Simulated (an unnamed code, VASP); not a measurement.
# What PBE and HSE06 cost for CuB17N17

The system is a supercell of composition CuB17N17 with a charge of +1 per cell. A run at the HSE06 level (35 atoms, 1×1×1 shifted k mesh) took 22 s in the unnamed code, on 8 threads of an Arm Neoverse V1, building on an earlier run.

Cell: 35 atoms, edges of 7.465, 7.465 and 6.495 Å, angles of 90°, 90° and 120°, 8.96 Å³ per atom. Single points with forces, run with the unnamed code. Settings: a 1×1×1 shifted k mesh; no spin polarisation. Each one ran with 8 threads of an Arm Neoverse V1.

| Method | Basis | Gap (eV) | Largest force (eV/Å) | Wall time | Notes |
| --- | --- | --- | --- | --- | --- |
| LDA | PAW (an earlier set), 420 eV | 0.37 | 0.379 | 2.4 s |  |
| PBE | PAW (an earlier set), 550 eV | 0.39 | 0.010 | 4.6 s |  |
| r²SCAN | PAW (an earlier set), 500 eV | 0.47 | 0.495 | 5.0 s |  |
| HSE06 | PAW (an earlier set), 420 eV | 1.27 | 1.071 | 22 s | started from an earlier run; also populations and analysis of states |

No ratio to PBE is drawn for r²SCAN or HSE06, since the runs differ in settings. From LDA to HSE06 the gap goes from 0.37 to 1.27 eV.

The cell is the same as above. Single points with forces and stress, run with VASP 6.6.1. Settings: no spin polarisation. Each run used 1 MPI rank on an Intel Xeon.

| Method | Basis | k mesh | Largest force (eV/Å) | Notes |
| --- | --- | --- | --- | --- |
| PBE | PAW (B, Cu, N), 520 eV | 1×1×1 | 1.171 | also fields on a grid |
| r²SCAN | PAW (B, Cu, N), 580 eV | 1×1×1 shifted | 0.413 | symmetry off; also fields on a grid |
| HSE06 | PAW (B, Cu, N), 520 eV | 1×1×1 shifted | 0.936 | PRECFOCK = Fast; symmetry off |

The HSE06 (unnamed code) run was launched with `dft run input.yaml --threads 8 --pin off --max-ram 19783MiB --backend cpu --events-out ev --progress --plain --runs-dir out`.

Times are wall-clock times, each measured once on a shared host, where other jobs can slow it. The times of the unnamed code are those of a development build of December 2026. Gaps lie between the cell's highest filled and lowest empty level on the k mesh. The 1×1×1 mesh is coarse, and a denser one would cost more. The results hold for the settings shown, and need not be converged.
